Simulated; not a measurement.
# What PBE and r²SCAN cost for Na3MgBiO4

The system is a crystal of composition Na3MgBiO4. A relaxation of cell and atoms at the r²SCAN level (9 atoms, 8×4×4 k mesh) needed 5.0 min, on 1 thread of a virtual AMD Turin (Zen 5).

Starting cell: 9 atoms, space group Amm2, edges of 3.348, 6.713 and 6.713 Å, angles of 58.5°, 90° and 90°, 14.29 Å³ per atom. Relaxations of cell and atoms, run with an electronic-structure code. Settings: no spin polarisation.

| Method | Basis | k mesh | Relaxed volume (Å³/atom) | Gap (eV) | Wall time | Hardware | Notes |
| --- | --- | --- | --- | --- | --- | --- | --- |
| PBE | PAW, 420 eV | 8×6×6 | 14.31 | 2.25 | 2.9 min | 1 thread, Arm Neoverse V2 | also fields on a grid |
| r²SCAN | PAW, 500 eV | 8×4×4 | 13.66 | 2.71 | 5.0 min | 1 thread, virtual AMD Turin (Zen 5) |  |

No cost ratio is given, since the runs differ in hardware and settings.

The r²SCAN run was launched with `dft run input.yaml --threads 1 --pin off --max-ram 3072MiB --backend cpu --events-out ev --progress --plain --runs-dir out`.

Times are wall-clock times, each measured once on a host shared with other jobs, which makes it rough. The program was a development build of December 2026, and later builds may differ in speed. Gaps are read on the k mesh, which can miss the band edges. The results hold for the settings shown, and need not be converged.
